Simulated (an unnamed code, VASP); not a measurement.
# HfNBr: results and run times by method

The system is a crystal of composition HfNBr. A relaxation of cell and atoms at the r²SCAN+rVV10 level (6 atoms, 6×6×4 k mesh) needed 58 s in the unnamed code, on 2 threads of an Arm Neoverse V2.

Starting cell: 6 atoms, space group P6_3/mmc, edges of 4.124, 4.124 and 5.948 Å, angles of 90°, 90° and 120°, 14.60 Å³ per atom. Relaxation of cell and atoms, computed with the unnamed code. Further output: fields on a grid. Settings: plane waves to 500 eV with PAW; a 6×6×4 k mesh; no spin polarisation. r²SCAN+rVV10 took 58 s on 2 threads of an Arm Neoverse V2. Result: relaxed volume 14.86 Å³/atom, no gap.

Another cell: 6 atoms, space group P6_3/mmc, edges of 4.199, 4.199 and 5.963 Å, angles of 90°, 90° and 120°, 15.18 Å³ per atom. Single point with forces and stress, run with VASP 6.6.1. Settings: plane waves to 600 eV with PAW (Br, Hf_pv, N); a 3×3×2 k mesh; no spin polarisation; PBE. Result: no gap, pressure −0.9 GPa.

The r²SCAN+rVV10 run was launched with `dft run input.yaml --threads 2 --pin off --max-ram 2211MiB --backend cpu --events-out ev --progress --plain --runs-dir out`.

Times are wall-clock times, each measured once on a shared host, where other jobs can slow it. The unnamed code was a development build of December 2026, and later builds may differ in speed. The 3×3×2 mesh is coarse, and a denser one would cost more. Results belong to these settings; their convergence is not shown here.
